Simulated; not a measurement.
# How long does r²SCAN take for Ti15NbO32?

The system is a supercell of composition Ti15NbO32. A run at the r²SCAN level (48 atoms, 4×4×4 k mesh) took 12 min, on 4 threads of an Arm Neoverse V2.

Starting cell: 48 atoms, edges of 7.136, 7.136 and 10.924 Å, angles of 71.5°, 71.5° and 80.1°, 10.39 Å³ per atom. Relaxation of the atoms, computed with an electronic-structure code. Further output: populations. Settings: plane waves to 420 eV with PAW; a 2×2×1 k mesh; spin-polarised. PBE took 62 s on 4 threads of an AMD EPYC 9R45 (Zen 5). Result: no gap, net moment 0.50 μB.

Another structure of this composition: 48 atoms, edges of 10.916 Å, angles of 139.4°, 139.4° and 58.7°, 11.35 Å³ per atom. Single point with forces, stress, populations, fields on a grid and field gradients, computed with an electronic-structure code. Settings: plane waves to 500 eV with PAW; a 4×4×4 k mesh; spin-polarised. r²SCAN took 12 min on 4 threads of an Arm Neoverse V2. Result: no gap, pressure 2.2 GPa, largest force 0.116 eV/Å.

The r²SCAN run was launched with `dft run input.yaml --threads 4 --pin off --max-ram 10240MiB --backend cpu --events-out ev --progress --plain --runs-dir out`.

Times are wall-clock times, each measured once on a shared host, where other jobs can slow it. The times of the program are those of a development build of December 2026. With spin, its times can include a search for a lower state. The 2×2×1 mesh is coarse, and a denser one would cost more. Some runs may not have reached the lowest state. Results belong to these settings; their convergence is not shown here.
